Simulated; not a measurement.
# The cost of calculations on Sn2Te4

Sn2Te4 has 6 atoms, and is taken here with a charge of −1 and with spin multiplicity 2. A run at the PBE0-D4/def2-SVP level (156 basis functions) finished in 9.0 s, on 4 threads of an Arm Neoverse V2, building on an earlier run. Every run below took under ten seconds.

Neighbour distances: Te–Te 2.82 Å, Sn–Te 2.81 to 3.02 Å. Single points, computed with an electronic-structure code. Settings: def2-SVP (156 functions); unrestricted; no search from other starts; core potential; started from an earlier run. Each one ran with 4 threads of an Arm Neoverse V2.
- PBE-D4: 4.1 s; energy −1500.99449 hartree
- PBE0-D4: 9.0 s; energy −1501.06998 hartree

No cost ratio is given, because of a start from an earlier run.

The PBE0-D4 run was launched with `dft run in.yaml --threads 4 --pin off --events-out ev --progress --plain --max-ram 4787MiB`.

Each time is the wall time of a single run on a host shared with other jobs, which makes it rough. The times of the program are those of a development build of December 2026. The results hold for the settings shown, and need not be converged.
